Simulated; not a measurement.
# How long does CCSD(T) take for C6H2N4?

C6H2N4 (SMILES N#Cc1nccnc1C#N) has 12 atoms, and is taken here as neutral and with spin multiplicity 1. A run at the CCSD(T)/def2-SVP level (150 basis functions) needed 2.7 min, on 2 threads of an Intel Xeon at 2.5 GHz (Skylake/Cascade Lake). Every run below took under five minutes.

Neighbour distances: C–N 1.16 to 1.34 Å, C–C 1.40 to 1.44 Å, C–H 1.10 Å. Single points, run with an electronic-structure code. Hardware for each run: 2 threads of an Intel Xeon at 2.5 GHz (Skylake/Cascade Lake).
- MP2 (def2-TZVPP, 338 functions; 10 frozen orbitals): 62 s; energy −447.94835 hartree, correlation energy −1.66756 hartree
- CCSD(T) (def2-SVP, 150 functions; 10 frozen orbitals): 2.7 min; energy −447.23370 hartree, correlation energy −1.46101 hartree

No ratio is drawn from the two times, since the runs differ in settings.

Another geometry was used too. Neighbour distances: C–N 1.14 to 1.33 Å, C–C 1.40 to 1.42 Å, C–H 1.08 Å. Single point, run with an electronic-structure code. Settings: def2-SVP (150 functions); no search from other starts. r²SCAN-D4 took 7.2 s on 2 threads of an Intel Xeon at 2.5 GHz (Skylake/Cascade Lake). Result: energy −448.19705 hartree, HOMO–LUMO gap 3.53 eV.

The CCSD(T)/def2-SVP run was launched with `dft run input.yaml --threads 2 --pin off --max-ram 5220MiB --events-out events.jsonl --progress --plain --runs-dir runs`.

Each time is the wall time of a single run on a shared host, where other jobs can slow it. The program was a development build of December 2026, and later builds may differ in speed. Unless noted, its times include a search for a lower state from other starts. The results hold for the settings shown, and need not be converged.
